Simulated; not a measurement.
# The cost of calculations on CH5BSTe

CH5BSTe (SMILES CSB[TeH]) has 9 atoms, and is taken here as neutral and with spin multiplicity 1. A run at the CCSD(T)/def2-TZVPP level (224 basis functions) finished in 29 s, on 4 threads of an Intel Xeon 6975P-C (Granite Rapids). Every run below took under a minute.

Neighbour distances include: B–Te 2.13 Å, C–S 1.81 Å, B–S 1.76 Å, Te–H 1.66 Å. Single points, run with an electronic-structure code. Settings: core potential. Hardware for each run: 4 threads of an Intel Xeon 6975P-C (Granite Rapids).

| Method | Basis | Energy (hartree) | Correlation energy (hartree) | HOMO–LUMO gap (eV) | Dipole (D) | Wall time | Notes |
| --- | --- | --- | --- | --- | --- | --- | --- |
| LDA | def2-TZVPP (224 functions) | −729.81271 | – | 3.44 | – | 0.65 s |  |
| revPBE-D4 | def2-TZVPP (224 functions) | −732.22775 | – | 3.55 | – | 1.0 s |  |
| B97M-V | def2-TZVPP (224 functions) | −732.15263 | – | 3.99 | – | 3.2 s |  |
| r²SCAN-D4 | def2-TZVPP (224 functions) | −732.28766 | – | 3.96 | 1.74 | 1.9 s | also forces |
| HSE06-D4 | def2-TZVPP (224 functions) | −732.02888 | – | 4.55 | – | 1.6 s |  |
| LC-ωPBE | def2-TZVPP (224 functions) | −732.12140 | – | 9.81 | – | 1.2 s |  |
| PBE0-D4 | def2-TZVPP (224 functions) | −732.04293 | – | 5.31 | – | 1.4 s |  |
| B2PLYP | def2-TZVPP (224 functions) | −731.87880 | – | – | – | 2.6 s | 11 frozen orbitals |
| MP2 | def2-QZVPP (416 functions) | −731.19698 | −1.11779 | – | – | 8.5 s | 11 frozen orbitals |
| RPA@PBE | def2-TZVPP (224 functions) | −731.40968 | −1.39596 | – | – | 2.6 s | 11 frozen orbitals |
| CCSD(T) | def2-TZVPP (224 functions) | −731.03817 | −0.97483 | – | – | 29 s | 11 frozen orbitals |

On like hardware and at like settings, B2PLYP/def2-TZVPP took about 2.6 times as long as revPBE-D4/def2-TZVPP, RPA@PBE/def2-TZVPP about 2.6 times and CCSD(T)/def2-TZVPP about 29 times. No ratio to revPBE-D4/def2-TZVPP is drawn for r²SCAN-D4/def2-TZVPP or MP2/def2-QZVPP, since the runs differ in settings.

Each time is the wall time of a single run on a host shared with other jobs, which makes it rough. The times of the program are those of a development build of December 2026. Unless noted, its times include a search for a lower state from other starts. The results hold for the settings shown, and need not be converged.
